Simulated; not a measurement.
# The cost of calculations on C4H10O3

C4H10O3 has 17 atoms, and is taken here with a charge of +1 and with spin multiplicity 2. A run at the CCSD(T)/def2-TZVPP level (357 basis functions) finished in 4.9 min, on one NVIDIA H100 GPU and 2 threads of an AMD EPYC 7R13 (Zen 3). Every run below took under ten minutes.

Neighbour distances: C–O 1.41 Å, C–C 1.51 Å, O–H 0.96 Å, C–H 1.09 to 1.10 Å. Single points, computed with an electronic-structure code. Settings: unrestricted. Hardware for each run: one NVIDIA H100 GPU and 2 threads of an AMD EPYC 7R13 (Zen 3).

| Method | Basis | Energy (hartree) | Correlation energy (hartree) | Wall time | Notes |
| --- | --- | --- | --- | --- | --- |
| PBE-D4 | def2-TZVPP (357 functions) | −383.47386 | – | 20 s |  |
| r²SCAN-D4 | def2-TZVPP (357 functions) | −383.70383 | – | 22 s |  |
| B3LYP-D4 | def2-TZVPP (357 functions) | −383.91942 | – | 25 s |  |
| PBE0-D4 | def2-TZVPP (357 functions) | −383.47031 | – | 29 s |  |
| ωB97M-V | def2-TZVPP (357 functions) | −383.72720 | – | 28 s |  |
| B2PLYP | def2-TZVPP (357 functions) | −383.58325 | – | 16 s | 7 frozen orbitals |
| MP2 | def2-QZVPP (699 functions) | −383.13903 | −1.44822 | 72 s | 7 frozen orbitals |
| CCSD(T) | def2-TZVPP (357 functions) | −383.14562 | −1.47258 | 4.9 min | 7 frozen orbitals |

No ratio to PBE-D4/def2-TZVPP is drawn for the higher levels, because of different settings or searches for a lower state.

The CCSD(T)/def2-TZVPP run was launched with `dft run in.yaml --threads 2 --pin off --events-out ev --progress --plain --max-ram 32768MiB --backend cuda --devices 0, --max-vram 18GiB`.

Each time is the wall time of a single run on a host shared with other jobs, which makes it rough. Other jobs may have used the GPU too. The program was a development build of December 2026, and later builds may differ in speed. Unless noted, its times include a search for a lower state from other starts. Results belong to these settings; their convergence is not shown here.
